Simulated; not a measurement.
# Timings for CH8FNSi: BHLYP and B3LYP

CH8FNSi has 12 atoms, and is taken here as neutral and with spin multiplicity 1. A geometry optimisation at the B3LYP-D4/def2-SVP level (100 basis functions) took 29 s, on 2 threads of an Arm Neoverse V2. Every run below took under a minute.

Neighbour distances at the start include: Si–N 1.80 Å, C–N 1.45 Å, Si–H 1.48 to 1.49 Å, F–H 0.91 Å. No bond of normal length joins CH7NSi and HF, which come within 2.31 Å. Geometry optimisation, computed with an electronic-structure code. Settings: cc-pVDZ (100 functions). BHLYP-D4 took 14 s on 2 threads of an AMD EPYC 9R45 (Zen 5). Result: energy −486.92675 hartree, dipole 3.68 D.

Neighbour distances at the start include: Si–N 1.80 Å, C–N 1.46 Å, Si–H 1.48 to 1.50 Å, F–H 0.91 Å. No bond of normal length joins CH7NSi and HF, which come within 2.31 Å. Geometry optimisation, run with an electronic-structure code. Settings: def2-SVP (100 functions). B3LYP-D4 took 29 s on 2 threads of an Arm Neoverse V2. Result: energy −486.81147 hartree, dipole 3.60 D.

The B3LYP-D4/def2-SVP run was launched with `dft run input.yaml --threads 2 --pin off --max-ram 3072MiB --backend cpu --events-out ev --progress --plain --runs-dir out`.

Times are wall-clock times, each measured once on a host shared with other jobs, which makes it rough. The times of the program are those of a development build of December 2026. Unless noted, its times include a search for a lower state from other starts. Results belong to these settings; their convergence is not shown here.
